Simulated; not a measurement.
# What HF and r²SCAN cost for AlSi2H6O2Cl

AlSi2H6O2Cl (SMILES [AlH2][O][SiH](Cl)O[SiH3]) has 12 atoms, and is taken here as neutral and with spin multiplicity 1. A run at the r²SCAN-D4/def2-SVP level (130 basis functions) finished in 4.5 s, on 2 threads of an Arm Neoverse V1. Every run below took under ten seconds.

Neighbour distances include: Si–Cl 1.99 Å, Si–O 1.61 to 1.63 Å, Al–O 1.67 Å, Si–H 1.45 to 1.47 Å. Single points, run with an electronic-structure code. Each one ran with 2 threads of an Arm Neoverse V1.

| Method | Basis | Energy (hartree) | HOMO–LUMO gap (eV) | Wall time | Notes |
| --- | --- | --- | --- | --- | --- |
| r²SCAN-D4 | def2-SVP (130 functions) | −1435.18066 | 5.79 | 4.5 s | no search from other starts |
| HF | STO-3G (52 functions) | −1416.14869 | – | 0.54 s |  |

No cost ratio is given, since the runs differ in settings.

The r²SCAN-D4/def2-SVP run was launched with `dft run input.yaml --threads 2 --pin off --max-ram 6090MiB --events-out events.jsonl --progress --plain --runs-dir runs`.

Times are wall-clock times, each measured once on a shared host, where other jobs can slow it. The program was a development build of December 2026, and later builds may differ in speed. Unless noted, its times include a search for a lower state from other starts. Results belong to these settings; their convergence is not shown here.
